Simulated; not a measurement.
How long does r²SCAN take for SiN3H3?

SiN3H3 has 7 atoms, and is taken here with a charge of +1 and with spin multiplicity 2. A run at the r²SCAN-D4/def2-SVP level (75 basis functions) needed 8.1 s, on 1 thread of an AMD EPYC (Zen 3).

Neighbour distances: Si–N 1.63 Å, N–N 1.23 to 1.30 Å, Si–H 1.45 Å, N–H 1.02 to 1.04 Å. Single points, run with an electronic-structure code. Settings: unrestricted. Each one ran with 1 thread of an AMD EPYC (Zen 3).

Method     Basis                    Energy (hartree)  Wall time  Notes
r²SCAN-D4  def2-SVP (75 functions)  −454.80325        8.1 s      no search from other starts
HF         STO-3G (27 functions)    −448.20387        3.3 s

No cost ratio is given, since the runs differ in settings. ⟨S²⟩ of the unrestricted determinant reaches 1.44, against 0.75 for a pure spin state.

The r²SCAN-D4/def2-SVP run was launched with:
    dft run input.yaml --threads 1 --pin off --max-ram 2610MiB --events-out events.jsonl --progress --plain --runs-dir runs

Each time is the wall time of a single run on a host shared with other jobs, which makes it rough. The times of the program are those of a development build of December 2026. Unless noted, its times include a search for a lower state from other starts. The results hold for the settings shown, and need not be converged.
